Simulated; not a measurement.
# Timings for Ca4O3: PBE, CCSD(T) and more

Ca4O3 has 7 atoms, and is taken here as neutral and with spin multiplicity 1. A run at the CCSD(T)/def2-SVP level (138 basis functions) finished in 50 s, on 4 threads of an Arm Neoverse V2, building on an earlier run.

Neighbour distances: Ca–Ca 2.79 to 4.04 Å, Ca–O 2.02 to 2.25 Å. Single points, computed with an electronic-structure code. Settings: no search from other starts; started from an earlier run. Each one ran with 4 threads of an Arm Neoverse V2.

| Method | Basis | Energy (hartree) | Correlation energy (hartree) | HOMO–LUMO gap (eV) | Dipole (D) | Wall time | Notes |
| --- | --- | --- | --- | --- | --- | --- | --- |
| LDA | def2-TZVP (237 functions) | −2927.50364 | – | 0.32 | – | 2.6 s |  |
| PBE-D4 | def2-TZVP (237 functions) | −2935.30620 | – | 0.31 | 4.70 | 5.5 s | also forces |
| B97M-V | def2-TZVP (237 functions) | −2935.64987 | – | 0.31 | – | 21 s |  |
| r²SCAN-D4 | def2-TZVP (237 functions) | −2936.15557 | – | 0.32 | – | 10 s |  |
| CAM-B3LYP-D4 | def2-TZVP (237 functions) | −2936.43846 | – | 1.73 | – | 11 s |  |
| PBE0-D4 | def2-TZVP (237 functions) | −2935.44128 | – | 0.85 | – | 10 s |  |
| MP2 | def2-TZVP (237 functions) | −2933.51496 | −1.60439 | – | – | 9.5 s | 23 frozen orbitals |
| CCSD(T) | def2-SVP (138 functions) | −2932.48219 | −1.17163 | – | – | 50 s | 23 frozen orbitals |

No ratio to PBE-D4/def2-TZVP is drawn for the higher levels, since the runs differ in settings.

The CCSD(T)/def2-SVP run was launched with `dft run in.yaml --threads 4 --pin off --events-out ev --progress --plain --max-ram 4787MiB`.

Times are wall-clock times, each measured once on a host shared with other jobs, which makes it rough. The times of the program are those of a development build of December 2026. Results belong to these settings; their convergence is not shown here.
